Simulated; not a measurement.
# Timings for Li2MgGeS4: PBE and r²SCAN

The system is a crystal of composition Li2MgGeS4. A run at the r²SCAN level (8 atoms, 6×6×6 k mesh) took 25 s, on 2 threads of an Arm Neoverse V1.

Cell: 8 atoms, space group I-42m, edges of 6.760 Å, angles of 132.5°, 132.5° and 69.5°, 20.60 Å³ per atom. Single points with forces, stress and bands on a path, computed with an electronic-structure code. Settings: a 6×6×6 k mesh; no spin polarisation. Each one ran with 2 threads of an Arm Neoverse V1.
- PBE (plane waves to 420 eV with PAW): 11 s; gap 2.65 eV, pressure 1.4 GPa, largest force 0.262 eV/Å
- r²SCAN (plane waves to 500 eV with PAW): 25 s; gap 3.05 eV, pressure 0.0 GPa, largest force 0.004 eV/Å

No cost ratio is given, since the runs differ in settings.

The r²SCAN run was launched with `dft run input.yaml --threads 2 --pin off --max-ram 3686MiB --backend cpu --events-out ev --progress --plain --runs-dir out`.

Times are wall-clock times, each measured once on a shared host, where other jobs can slow it. The times of the program are those of a development build of December 2026. Gaps are read on the k mesh, which can miss the band edges. The results hold for the settings shown, and need not be converged.
